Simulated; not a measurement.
# How long does r²SCAN take for C4H4ClF3O?

C4H4ClF3O (SMILES COC(Cl)=CC(F)(F)F) has 13 atoms, and is taken here as neutral and with spin multiplicity 1. A run at the r²SCAN-D4/def2-SVP level (150 basis functions) needed 2.1 s, on 4 threads of an Arm Neoverse V1.

Neighbour distances include: C–Cl 1.72 Å, C–F 1.34 to 1.35 Å, C–O 1.33 to 1.42 Å, C–C 1.34 to 1.49 Å. Single points, run with an electronic-structure code. Hardware for each run: 4 threads of an Arm Neoverse V1.

| Method | Basis | Energy (hartree) | Wall time | Notes |
| --- | --- | --- | --- | --- |
| r²SCAN-D4 | def2-SVP (150 functions) | −988.93784 | 2.1 s | no search from other starts |
| HF | STO-3G (53 functions) | −974.44972 | 0.22 s |  |

No ratio is drawn from the two times, since the runs differ in settings.

The r²SCAN-D4/def2-SVP run was launched with `dft run input.yaml --threads 4 --pin off --max-ram 7830MiB --events-out events.jsonl --progress --plain --runs-dir runs`.

Each time is the wall time of a single run on a host shared with other jobs, which makes it rough. The program was a development build of December 2026, and later builds may differ in speed. Unless noted, its times include a search for a lower state from other starts. Results belong to these settings; their convergence is not shown here.
